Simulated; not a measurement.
# How long does r²SCAN take for Y2Au2Sn?

The system is a crystal of composition Y2Au2Sn. A run at the r²SCAN level (20 atoms, 4×4×5 k mesh) took 4.0 min, on 1 thread of an Arm Neoverse V2.

Cell: 20 atoms, space group P4_2/mnm, edges of 7.955, 7.955 and 7.585 Å, angles of 90°, 24.00 Å³ per atom. Single points with forces, stress, populations and field gradients, run with an electronic-structure code. Settings: no spin polarisation. Each run used 1 thread of an Arm Neoverse V2.

| Method | Basis | k mesh | Gap (eV) | Pressure (GPa) | Largest force (eV/Å) | Wall time |
| --- | --- | --- | --- | --- | --- | --- |
| PBE | PAW, 420 eV | 4×4×4 | none | −0.9 | 0.102 | 2.1 min |
| r²SCAN | PAW, 500 eV | 4×4×5 | none | −2.5 | 0.115 | 4.0 min |

No cost ratio is given, since the runs differ in settings.

The r²SCAN run was launched with `dft run input.yaml --threads 1 --pin off --max-ram 3072MiB --backend cpu --events-out ev --progress --plain --runs-dir out`.

Each time is the wall time of a single run on a host shared with other jobs, which makes it rough. The program was a development build of December 2026, and later builds may differ in speed. Results belong to these settings; their convergence is not shown here.
